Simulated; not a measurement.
# CH4AlGeN at 2 levels of theory: results, times and hardware

CH4AlGeN has 8 atoms, and is taken here as neutral and with spin multiplicity 1. A run at the r²SCAN-D4/def2-SVP level (98 basis functions) finished in 3.6 s, on 2 threads of an Intel Xeon at 2.5 GHz (Skylake/Cascade Lake).

Neighbour distances include: Al–Ge 2.74 Å, Ge–N 2.02 Å, Ge–C 1.95 Å, Al–N 1.89 Å. Single points, run with an electronic-structure code. Each run used 2 threads of an Intel Xeon at 2.5 GHz (Skylake/Cascade Lake).

| Method | Basis | Energy (hartree) | HOMO–LUMO gap (eV) | Wall time | Notes |
| --- | --- | --- | --- | --- | --- |
| r²SCAN-D4 | def2-SVP (98 functions) | −2414.13266 | 2.74 | 3.6 s | no search from other starts |
| HF | STO-3G (41 functions) | −2384.12194 | – | 0.85 s |  |

No ratio is drawn from the two times, since the runs differ in settings.

The r²SCAN-D4/def2-SVP run was launched with `dft run input.yaml --threads 2 --pin off --max-ram 4350MiB --events-out events.jsonl --progress --plain --runs-dir runs`.

Times are wall-clock times, each measured once on a host shared with other jobs, which makes it rough. The times of the program are those of a development build of December 2026. Unless noted, its times include a search for a lower state from other starts. Results belong to these settings; their convergence is not shown here.
